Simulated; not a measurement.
How long does r²SCAN take for CH4BFN?

CH4BFN (SMILES C[N]BF) has 8 atoms, and is taken here as neutral and with spin multiplicity 2. A run at the r²SCAN-D4/def2-SVP level (76 basis functions) took 7.2 s, on 1 thread of an AMD EPYC (Zen 3). Every run below took under ten seconds.

Neighbour distances include: B–F 1.34 Å, C–N 1.38 Å, B–N 1.33 Å, C–H 1.10 Å. Single points, run with an electronic-structure code. Settings: unrestricted. Each run used 1 thread of an AMD EPYC (Zen 3).

Method     Basis                    Energy (hartree)  Wall time  Notes
r²SCAN-D4  def2-SVP (76 functions)  −219.68465        7.2 s      no search from other starts
HF         STO-3G (24 functions)    −215.91204        0.96 s

No ratio is drawn from the two times, since the runs differ in settings.

The r²SCAN-D4/def2-SVP run was launched with:
    dft run input.yaml --threads 1 --pin off --max-ram 2610MiB --events-out events.jsonl --progress --plain --runs-dir runs

Each time is the wall time of a single run on a host shared with other jobs, which makes it rough. The program was a development build of December 2026, and later builds may differ in speed. Unless noted, its times include a search for a lower state from other starts. Results belong to these settings; their convergence is not shown here.
